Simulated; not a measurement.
# C6H14N4Si: results and run times by method

C6H14N4Si has 25 atoms, and is taken here as neutral and with spin multiplicity 1. A run at the MP2/def2-SVP level (228 basis functions) needed 5.0 s, on 4 threads of an AMD EPYC 7B13 (Zen 3), building on an earlier run. Every run below took under a minute.

Neighbour distances: Si–N 1.88 to 2.15 Å, C–N 1.31 to 1.43 Å, C–H 1.10 to 1.11 Å. Single points, run with an electronic-structure code. Settings: no search from other starts. Each run used 4 threads of an AMD EPYC 7B13 (Zen 3).

| Method | Basis | Energy (hartree) | Correlation energy (hartree) | HOMO–LUMO gap (eV) | Dipole (D) | Wall time | Notes |
| --- | --- | --- | --- | --- | --- | --- | --- |
| BLYP-D4 | def2-TZVP (431 functions) | −745.61028 | – | 3.43 | – | 7.0 s | started from an earlier run |
| PBE-D4 | def2-TZVP (431 functions) | −745.05017 | – | 3.42 | 2.53 | 8.0 s | started from an earlier run; also forces |
| r²SCAN-D4 | def2-TZVP (431 functions) | −745.45826 | – | 3.70 | – | 12 s | started from an earlier run |
| HF | 6-31G (131 functions) | −741.80810 | – | 11.34 | – | 1.6 s |  |
| B3LYP-D4 | 6-31G (131 functions) | −745.43832 | – | 5.09 | – | 2.7 s |  |
| PBE0-D4 | def2-TZVP (431 functions) | −745.10355 | – | 5.26 | – | 14 s | started from an earlier run |
| PBE-QIDH | def2-TZVP (431 functions) | −744.91004 | – | – | – | 25 s | 15 frozen orbitals; started from an earlier run |
| MP2 | def2-SVP (228 functions) | −743.22579 | −1.59053 | – | – | 5.0 s | 15 frozen orbitals; started from an earlier run |

With matching settings and hardware, B3LYP-D4/6-31G took about 1.7 times as long as HF/6-31G. No ratio to HF/6-31G is drawn for PBE0-D4/def2-TZVP, PBE-QIDH/def2-TZVP or MP2/def2-SVP, since the runs differ in settings.

The MP2/def2-SVP run was launched with `dft run in.yaml --threads 4 --pin off --events-out ev --progress --plain --max-ram 6963MiB`.

Times are wall-clock times, each measured once on a shared host, where other jobs can slow it. The program was a development build of December 2026, and later builds may differ in speed. Results belong to these settings; their convergence is not shown here.
